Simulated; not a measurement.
The cost of calculations on SnH3O2Br

SnH3O2Br (SMILES [OH][SnH]([OH])[Br]) has 7 atoms, and is taken here as neutral and with spin multiplicity 1. A run at the CCSD(T)/def2-TZVPP level (202 basis functions) needed 8.0 s, on one NVIDIA H100 GPU and 2 threads of an AMD EPYC 7R13 (Zen 3). Every run below took under ten seconds.

Neighbour distances: Sn–Br 2.47 Å, Sn–O 1.94 to 1.95 Å, Sn–H 1.69 Å, O–H 0.96 Å. Single points, computed with an electronic-structure code. Settings: core potential.

Method      Basis                       Energy (hartree)  Correlation energy (hartree)  HOMO–LUMO gap (eV)  Dipole (D)  Wall time  Hardware                                            Notes
BLYP-D4     def2-TZVPP (202 functions)  −2940.82088       –                             4.71                –           2.3 s      2 threads, AMD EPYC 7R13 (Zen 3)
revPBE-D4   def2-TZVPP (202 functions)  −2940.64941       –                             4.87                –           2.1 s      2 threads, AMD EPYC 7R13 (Zen 3)
B97M-V      def2-TZVPP (202 functions)  −2940.35658       –                             5.56                –           8.5 s      2 threads, AMD EPYC 7R13 (Zen 3)
r²SCAN-D4   def2-TZVPP (202 functions)  −2940.85908       –                             5.46                0.71        4.8 s      2 threads, AMD EPYC 7R13 (Zen 3)                    also forces
HSE06-D4    def2-TZVPP (202 functions)  −2940.40974       –                             6.40                –           3.9 s      2 threads, AMD EPYC 7R13 (Zen 3)
PBE0-D4     def2-TZVPP (202 functions)  −2940.41376       –                             7.17                –           3.7 s      2 threads, AMD EPYC 7R13 (Zen 3)
r²SCANh-D4  def2-TZVPP (202 functions)  −2940.83621       –                             6.31                –           5.5 s      2 threads, AMD EPYC 7R13 (Zen 3)
B2PLYP      def2-TZVPP (202 functions)  −2940.17571       –                             –                   –           6.0 s      2 threads, AMD EPYC 7R13 (Zen 3)                    15 frozen orbitals
MP2         def2-QZVPP (375 functions)  −2939.11191       −1.65617                      –                   –           7.5 s      1 × NVIDIA H100 + 2 threads, AMD EPYC 7R13 (Zen 3)  15 frozen orbitals
RPA@PBE     def2-TZVPP (202 functions)  −2938.92527       −1.59679                      –                   –           6.0 s      2 threads, AMD EPYC 7R13 (Zen 3)                    15 frozen orbitals
CCSD(T)     def2-TZVPP (202 functions)  −2938.51854       −1.12271                      –                   –           8.0 s      1 × NVIDIA H100 + 2 threads, AMD EPYC 7R13 (Zen 3)  15 frozen orbitals

On like hardware and at like settings, B97M-V/def2-TZVPP took about 3.7 times as long as BLYP-D4/def2-TZVPP, and PBE0-D4/def2-TZVPP about 1.6 times. No ratio to BLYP-D4/def2-TZVPP is drawn for some of the others, because of different hardware or settings or possibly different loads on the hosts.

The CCSD(T)/def2-TZVPP run was launched with:
    dft run in.yaml --threads 2 --pin off --events-out ev --progress --plain --max-ram 22528MiB --backend cuda --devices 0, --max-vram 18GiB

Times are wall-clock times, each measured once on a host shared with other jobs, which makes it rough. Other jobs may have used the GPU too. The program was a development build of December 2026, and later builds may differ in speed. Unless noted, its times include a search for a lower state from other starts. The results hold for the settings shown, and need not be converged.
